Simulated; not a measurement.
# InBH4: results and run times by method

InBH4 has 6 atoms, and is taken here as neutral and with spin multiplicity 1. A run at the r²SCAN-D4/def2-SVP level (60 basis functions) finished in 1.6 s, on 2 threads of an Intel Xeon at 2.5 GHz (Skylake/Cascade Lake). Every run below took under ten seconds.

Neighbour distances: In–H 1.99 Å, B–H 1.16 to 1.17 Å. No bond of normal length joins BH3 and InH, which come within 3.14 Å. Single points, run with an electronic-structure code. Each run used 2 threads of an Intel Xeon at 2.5 GHz (Skylake/Cascade Lake).

| Method | Basis | Energy (hartree) | Wall time | Notes |
| --- | --- | --- | --- | --- |
| r²SCAN-D4 | def2-SVP (60 functions) | −217.32480 | 1.6 s | no search from other starts; core potential |
| HF | STO-3G (36 functions) | −5709.42778 | 0.59 s |  |

No ratio is drawn from the two times, since the runs differ in settings.

The r²SCAN-D4/def2-SVP run was launched with `dft run input.yaml --threads 2 --pin off --max-ram 4350MiB --events-out events.jsonl --progress --plain --runs-dir runs`.

Times are wall-clock times, each measured once on a shared host, where other jobs can slow it. The times of the program are those of a development build of December 2026. Unless noted, its times include a search for a lower state from other starts. The results hold for the settings shown, and need not be converged.
